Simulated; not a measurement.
MoH3O4: results and run times by method

MoH3O4 has 8 atoms, and is taken here with a charge of +1 and with spin multiplicity 1. A run at the PBE0-D4/def2-TZVP level (182 basis functions) needed 2.3 s, on 4 threads of an Arm Neoverse V1. Every run below took under a minute.

Neighbour distances: Mo–O 1.68 to 1.89 Å, O–H 0.97 Å. Single points, run with an electronic-structure code. Settings: def2-TZVP (182 functions); no search from other starts; core potential. Each one ran with 4 threads of an Arm Neoverse V1.

Method   Energy (hartree)  HOMO–LUMO gap (eV)  Wall time  Notes
PBE-D4   −370.64564        2.75                1.6 s      started from an earlier run
PBE0-D4  −370.54532        5.10                2.3 s
ωB97X-V  −370.71435        9.71                7.0 s      started from an earlier run

No ratio to PBE-D4 is drawn for PBE0-D4 or ωB97X-V, because of different settings or a start from an earlier run.

The starting geometry is the same as above. Geometry optimisation, run with an electronic-structure code. Settings: def2-SVP (102 functions); no search from other starts; core potential. r²SCAN-D4 took 33 s on 4 threads of an Arm Neoverse V1. Result: energy −370.45243 hartree, HOMO–LUMO gap 5.23 eV.

The PBE0-D4/def2-TZVP run was launched with:
    dft run in.yaml --threads 4 --pin off --events-out ev --progress --plain --max-ram 4787MiB

Each time is the wall time of a single run on a host shared with other jobs, which makes it rough. The times of the program are those of a development build of December 2026. The results hold for the settings shown, and need not be converged.
